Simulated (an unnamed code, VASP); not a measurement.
# What HSE06 cost for Cs7Ca8BiF23

The system is a supercell of composition Cs7Ca8BiF23. A run at the HSE06 level (39 atoms, 1×1×1 shifted k mesh) took 17 s in the unnamed code, on one NVIDIA GB200 GPU and 8 threads of an Arm Neoverse V2.

Cell: 39 atoms, edges of 8.989 Å, angles of 90°, 18.62 Å³ per atom. Single point with forces, populations and analysis of states, computed with the unnamed code. Settings: plane waves to 420 eV with PAW; a 1×1×1 shifted k mesh; spin-polarised; symmetry off; total moment held. HSE06 took 17 s on one NVIDIA GB200 GPU and 8 threads of an Arm Neoverse V2. Result: gap 1.65 eV, largest force 0.080 eV/Å, net moment 1.00 μB.

The cell is the same as above. Single point with forces, stress and populations, computed with VASP 6.6.1. Settings: plane waves to 520 eV with PAW (Bi_d, Ca_sv, Cs_sv, F); a 1×1×1 shifted k mesh; spin-polarised; symmetry off; total moment held; PBEsol. Result: pressure 0.4 GPa, largest force 0.175 eV/Å, net moment 1.00 μB.

The HSE06 run was launched with `dft run in.yaml --threads 8 --pin off --max-ram 118750MiB --runs-dir r --events-out ev --progress --plain --backend cuda --devices 0, --max-vram 170GiB`.

Each time is the wall time of a single run on a host shared with other jobs, which makes it rough. Other jobs may have used the GPU too. The unnamed code was a development build of December 2026, and later builds may differ in speed. With spin, its times can include a search for a lower state. Gaps lie between the cell's highest filled and lowest empty level on the k mesh. The 1×1×1 mesh is coarse, and a denser one would cost more. Results belong to these settings; their convergence is not shown here.
